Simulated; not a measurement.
# How long does CCSD(T) take for GeH2SO?

GeH2SO (SMILES [O]1[S][GeH2]1) has 5 atoms, and is taken here as neutral and with spin multiplicity 1. A run at the CCSD(T)/def2-TZVPP level (149 basis functions) took 12 s, on 2 threads of an Arm Neoverse V1. Every run below took under a minute.

Neighbour distances: Ge–S 2.14 Å, Ge–O 1.80 Å, S–O 1.76 Å, Ge–H 1.53 Å. Single points, computed with an electronic-structure code. Settings: def2-TZVPP (149 functions). Each run used 2 threads of an Arm Neoverse V1.
- PBE-D4: 1.8 s; energy −2551.07387 hartree
- r²SCAN-D4: 3.6 s; energy −2551.55809 hartree
- B3LYP-D4: 2.5 s; energy −2551.69664 hartree
- PBE0-D4: 2.3 s; energy −2551.14987 hartree, HOMO–LUMO gap 4.92 eV
- ωB97M-V: 8.0 s; energy −2551.46796 hartree
- CCSD(T) (15 frozen orbitals): 12 s; energy −2549.63038 hartree, correlation energy −0.71027 hartree

On like hardware and at like settings, r²SCAN-D4 took about 2.0 times as long as PBE-D4, ωB97M-V about 4.4 times and CCSD(T) about 6.6 times.

The CCSD(T) run was launched with `dft run in.yaml --threads 2 --pin off --events-out ev --progress --plain --max-ram 4352MiB`.

Each time is the wall time of a single run on a host shared with other jobs, which makes it rough. The program was a development build of December 2026, and later builds may differ in speed. Unless noted, its times include a search for a lower state from other starts. The results hold for the settings shown, and need not be converged.
